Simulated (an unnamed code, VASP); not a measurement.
# The cost of calculations on Cu2O

The system is a crystal of composition Cu2O. A relaxation of cell and atoms at the r²SCAN+rVV10 level (3 atoms, 12×12×6 k mesh) finished in 21 s in the unnamed code, on 2 threads of an Intel Xeon Platinum 8488C (Sapphire Rapids).

Starting cell: 3 atoms, space group P-6m2, edges of 2.707, 2.707 and 5.042 Å, angles of 90°, 90° and 120°, 10.66 Å³ per atom. Relaxation of cell and atoms, computed with the unnamed code. Settings: plane waves to 500 eV with PAW; a 12×12×6 k mesh; no spin polarisation. r²SCAN+rVV10 took 21 s on 2 threads of an Intel Xeon Platinum 8488C (Sapphire Rapids). Result: relaxed volume 10.74 Å³/atom, no gap.

The cell is the same as at the start above. Single point with forces and stress, run with VASP 6.6.1. Settings: plane waves to 600 eV with PAW (Cu, O); a 12×12×2 k mesh; no spin polarisation; PBEsol with 1 MPI rank on an Intel Xeon Platinum 8375C (Ice Lake). Result: no gap, pressure 0.6 GPa, largest force 0.006 eV/Å.

The r²SCAN+rVV10 run was launched with `dft run input.yaml --threads 2 --pin off --max-ram 2211MiB --backend cpu --events-out ev --progress --plain --runs-dir out`.

Each time is the wall time of a single run on a shared host, where other jobs can slow it. The unnamed code was a development build of December 2026, and later builds may differ in speed. The 12×12×2 mesh is coarse. The results hold for the settings shown, and need not be converged.
